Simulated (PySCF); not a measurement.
# C3H6BFSe: results and run times by method

C3H6BFSe has 12 atoms, and is taken here as neutral and with spin multiplicity 1. An NMR calculation at the B3LYP/pcSseg-1 level (156 basis functions) needed 17 s in PySCF, on 1 thread of an Arm Neoverse V1. Every run below took under a minute.

Neighbour distances include: C–Se 1.98 to 2.03 Å, B–Se 2.42 Å, B–F 1.34 Å, C–C 1.53 Å. NMR calculations, run with PySCF 2.14.0 (with in-house routines). Settings: pcSseg-1 (156 functions); density fitting.

| Method | Mean C shielding (ppm) | Mean H shielding (ppm) | HOMO–LUMO gap (eV) | Wall time | Hardware |
| --- | --- | --- | --- | --- | --- |
| BP86 | 146.2 | 28.01 | 3.68 | 25 s | 1 thread, Arm Neoverse V1 |
| PBE | 146.9 | 27.95 | 3.68 | 25 s | 1 thread, Arm Neoverse V1 |
| B3LYP | 146.4 | 28.20 | 5.31 | 17 s | 1 thread, Arm Neoverse V1 |
| PBE0 | 153.0 | 28.07 | 5.76 | 15 s | 1 thread, Arm Neoverse V2 |

No ratio to PBE is drawn for B3LYP or PBE0, because of different hardware or possibly different loads on the hosts.

Each time is the wall time of a single run on a host shared with other jobs, which makes it rough. Results belong to these settings; their convergence is not shown here.
